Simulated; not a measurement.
# CH7AlSSi at 2 levels of theory: results, times and hardware

CH7AlSSi has 11 atoms, and is taken here with a charge of +1 and with spin multiplicity 2. A run at the HSE06-D3(BJ)/cc-pVTZ level (230 basis functions) needed 9.5 s, on 4 threads of an Arm Neoverse V2. Every run below took under ten seconds.

Neighbour distances include: Al–S 2.22 Å, Si–C 2.13 Å, Al–C 2.28 Å, S–H 1.16 Å. The geometry need not be a minimum. Single point, run with an electronic-structure code. Settings: cc-pVTZ (230 functions); unrestricted; density fitting. HSE06-D3(BJ) took 9.5 s on 4 threads of an Arm Neoverse V2. Result: energy −971.48187 hartree.

Another geometry was used too. Neighbour distances include: Al–S 2.16 Å, Si–C 1.89 Å, Al–C 2.05 Å, S–H 1.37 Å. The geometry need not be a minimum. Single point with forces, computed with an electronic-structure code. Settings: def2-mTZVP (106 functions); unrestricted. HF took 2.7 s on 4 threads of an Arm Neoverse V2. Result: energy −970.02406 hartree.

The HSE06-D3(BJ)/cc-pVTZ run was launched with `dft run in.yaml --threads 4 --pin off --events-out ev --progress --plain --max-ram 10444MiB`.

Times are wall-clock times, each measured once on a host shared with other jobs, which makes it rough. The times of the program are those of a development build of December 2026. Unless noted, its times include a search for a lower state from other starts. The results hold for the settings shown, and need not be converged.
